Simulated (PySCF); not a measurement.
# How long does PBE0 take for C4H2F5N?

C4H2F5N (SMILES FC(F)(F)C(F)(F)C1=NC1) has 12 atoms, and is taken here as neutral and with spin multiplicity 1. An NMR calculation at the PBE0/pcSseg-1 level (180 basis functions) needed 21 s in PySCF, on 1 thread of an AMD EPYC 7B13 (Zen 3). Every run below took under a minute.

Neighbour distances: C–F 1.33 to 1.35 Å, C–N 1.25 to 1.50 Å, C–C 1.45 to 1.56 Å, C–H 1.08 Å. NMR calculations, computed with PySCF 2.14.0 (with in-house routines). Settings: density fitting. Hardware for each run: 1 thread of an AMD EPYC 7B13 (Zen 3).

| Method | Basis | Mean C shielding (ppm) | Mean H shielding (ppm) | HOMO–LUMO gap (eV) | Wall time | Notes |
| --- | --- | --- | --- | --- | --- | --- |
| HCTH407 | pcSseg-1 (180 functions) | 72.7 | 30.08 | 4.38 | 20 s |  |
| PBE0 | pcSseg-1 (180 functions) | 75.0 | 29.97 | 6.87 | 21 s | also field gradients |
| ωB97X | 6-31G* (144 functions) | 92.4 | 30.54 | 11.75 | 20 s | continuum solvent, dichloromethane |

No ratio to HCTH407/pcSseg-1 is drawn for PBE0/pcSseg-1 or ωB97X/6-31G*, since the runs differ in settings.

Times are wall-clock times, each measured once on a shared host, where other jobs can slow it. The results hold for the settings shown, and need not be converged.
